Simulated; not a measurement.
# Timings for GeSi2H5F: HF and r²SCAN

GeSi2H5F (SMILES F[Si][GeH2][SiH3]) has 9 atoms, and is taken here as neutral and with spin multiplicity 1. A run at the r²SCAN-D4/def2-SVP level (107 basis functions) needed 1.8 s, on 2 threads of an Intel Xeon Platinum 8259CL (Cascade Lake). Every run below took under ten seconds.

Neighbour distances: Ge–Si 2.36 to 2.38 Å, Si–F 1.65 Å, Ge–H 1.53 Å, Si–H 1.46 to 1.47 Å. Single points, computed with an electronic-structure code. Each run used 2 threads of an Intel Xeon Platinum 8259CL (Cascade Lake).

| Method | Basis | Energy (hartree) | HOMO–LUMO gap (eV) | Wall time | Notes |
| --- | --- | --- | --- | --- | --- |
| r²SCAN-D4 | def2-SVP (107 functions) | −2758.20354 | 2.18 | 1.8 s | no search from other starts |
| HF | STO-3G (46 functions) | −2723.91013 | – | 0.36 s |  |

No ratio is drawn from the two times, since the runs differ in settings.

The r²SCAN-D4/def2-SVP run was launched with `dft run input.yaml --threads 2 --pin off --max-ram 4350MiB --events-out events.jsonl --progress --plain --runs-dir runs`.

Times are wall-clock times, each measured once on a host shared with other jobs, which makes it rough. The times of the program are those of a development build of December 2026. Unless noted, its times include a search for a lower state from other starts. Results belong to these settings; their convergence is not shown here.
